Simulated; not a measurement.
# Timings for Li3LaSb2: PBE, HSE06 and more

The system is a crystal of composition Li3LaSb2. A run at the HSE06 level (6 atoms, 6×6×2 k mesh) needed 2.0 min, on 4 threads of an Arm Neoverse V1. Every run below took under five minutes.

Cell: 6 atoms, space group P-3m1, edges of 4.640, 4.640 and 7.481 Å, angles of 90°, 90° and 120°, 23.25 Å³ per atom. Single points with forces and stress, computed with an electronic-structure code. Settings: no spin polarisation.

| Method | Basis | k mesh | Gap (eV) | Pressure (GPa) | Largest force (eV/Å) | Wall time | Hardware | Notes |
| --- | --- | --- | --- | --- | --- | --- | --- | --- |
| PBE | PAW, 420 eV | 6×6×2 | 0.22 | −0.1 | 0.020 | 3.5 s | 4 threads, Arm Neoverse N1 | also fields on a grid |
| r²SCAN | PAW, 500 eV | 6×6×4 | 0.46 | 0.0 | 0.002 | 6.5 s | 4 threads, Arm Neoverse V1 | also bands on a path and fields on a grid |
| HSE06 | PAW, 420 eV | 6×6×2 | 0.44 | −0.6 | 0.007 | 2.0 min | 4 threads, Arm Neoverse V1 | also bands on a path |
| PBE0 | PAW, 420 eV | 6×6×2 | 1.01 | −0.6 | 0.010 | 2.0 min | 4 threads, Arm Neoverse V1 | also bands on a path |

No ratio to PBE is drawn for r²SCAN, HSE06 or PBE0, since the runs differ in hardware and settings. The gap is 0.22 eV wider with HSE06 than with PBE.

Starting cell: 6 atoms, space group P-3m1, edges of 4.641, 4.641 and 7.455 Å, angles of 90°, 90° and 120°, 23.17 Å³ per atom. Relaxations of cell and atoms, run with an electronic-structure code. Settings: a 6×6×4 k mesh; no spin polarisation. Each one ran with 4 threads of an Arm Neoverse V1.

| Method | Basis | Relaxed volume (Å³/atom) | Gap (eV) | Wall time | Notes |
| --- | --- | --- | --- | --- | --- |
| PBEsol | PAW, 420 eV | 22.32 | 0.11 | 13 s | also fields on a grid |
| r²SCAN | PAW, 500 eV | 23.25 | 0.46 | 16 s |  |

No cost ratio is given, since the runs differ in settings.

The HSE06 run was launched with `dft run input.yaml --threads 4 --pin off --max-ram 5529MiB --backend cpu --events-out ev --progress --plain --runs-dir out`.

Each time is the wall time of a single run on a host shared with other jobs, which makes it rough. The program was a development build of December 2026, and later builds may differ in speed. Gaps are read on the k mesh, which can miss the band edges. Results belong to these settings; their convergence is not shown here.
